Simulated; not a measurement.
# Ta8Si3C: results and run times by method

The system is a crystal of composition Ta8Si3C. A relaxation of cell and atoms at the r²SCAN level (12 atoms, 8×6×6 k mesh) needed 6.4 min, on 2 threads of an Arm Neoverse V2. Every run below took under ten minutes.

Starting cell: 12 atoms, space group P422, edges of 5.057, 6.007 and 6.007 Å, angles of 90°, 15.21 Å³ per atom. Relaxation of cell and atoms, computed with an electronic-structure code. Settings: plane waves to 500 eV with PAW; an 8×6×6 k mesh; no spin polarisation. r²SCAN took 6.4 min on 2 threads of an Arm Neoverse V2. Result: relaxed volume 15.25 Å³/atom, no gap.

Starting cell: 12 atoms, space group P422, edges of 5.047, 5.974 and 5.974 Å, angles of 90°, 15.01 Å³ per atom. Relaxation of cell and atoms, computed with an electronic-structure code. Settings: plane waves to 420 eV with PAW; an 8×6×6 k mesh; no spin polarisation. PBEsol took 3.0 min on 2 threads of an Intel Xeon Platinum 8259CL (Cascade Lake). Result: relaxed volume 15.05 Å³/atom, no gap.

The r²SCAN run was launched with `dft run input.yaml --threads 2 --pin off --max-ram 5120MiB --backend cpu --events-out ev --progress --plain --runs-dir out`.

Times are wall-clock times, each measured once on a host shared with other jobs, which makes it rough. The times of the program are those of a development build of December 2026. The results hold for the settings shown, and need not be converged.
